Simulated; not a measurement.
# Nb2O at 9 levels of theory: results, times and hardware

Nb2O has 3 atoms, and is taken here as neutral and with spin multiplicity 5, which need not be its ground state. A run at the RPA@PBE/def2-TZVP level (111 basis functions) finished in 2.6 s, on 4 threads of an Arm Neoverse V1, building on an earlier run. Every run below took under a minute.

Neighbour distances: Nb–Nb 2.42 Å, Nb–O 1.78 to 2.13 Å. Single points, run with an electronic-structure code. Settings: def2-TZVP (111 functions); unrestricted; no search from other starts; core potential; started from an earlier run. Each one ran with 4 threads of an Arm Neoverse V1.

| Method | Energy (hartree) | Correlation energy (hartree) | Wall time | Notes |
| --- | --- | --- | --- | --- |
| PBE-D4 | −189.09631 | – | 1.9 s |  |
| r²SCAN-D4 | −189.13764 | – | 4.4 s |  |
| HF | −187.56748 | – | 1.4 s |  |
| BHLYP-D4 | −188.83742 | – | 5.5 s |  |
| r²SCAN0-D4 | −189.02124 | – | 9.5 s |  |
| ωB97X-V | −188.95099 | – | 22 s |  |
| B2PLYP | −188.84001 | – | 4.7 s | 1 frozen orbital |
| MP2 | −188.42966 | −0.86216 | 1.2 s | 1 frozen orbital |
| RPA@PBE | −188.83214 | −1.38779 | 2.6 s | 1 frozen orbital |

No ratio to PBE-D4 is drawn for the higher levels, because of a start from an earlier run. ⟨S²⟩ of the unrestricted determinant reaches 7.38, against 6.00 for a pure spin state.

The RPA@PBE run was launched with `dft run in.yaml --threads 4 --pin off --events-out ev --progress --plain --max-ram 3916MiB`.

Each time is the wall time of a single run on a shared host, where other jobs can slow it. The times of the program are those of a development build of December 2026. The results hold for the settings shown, and need not be converged.
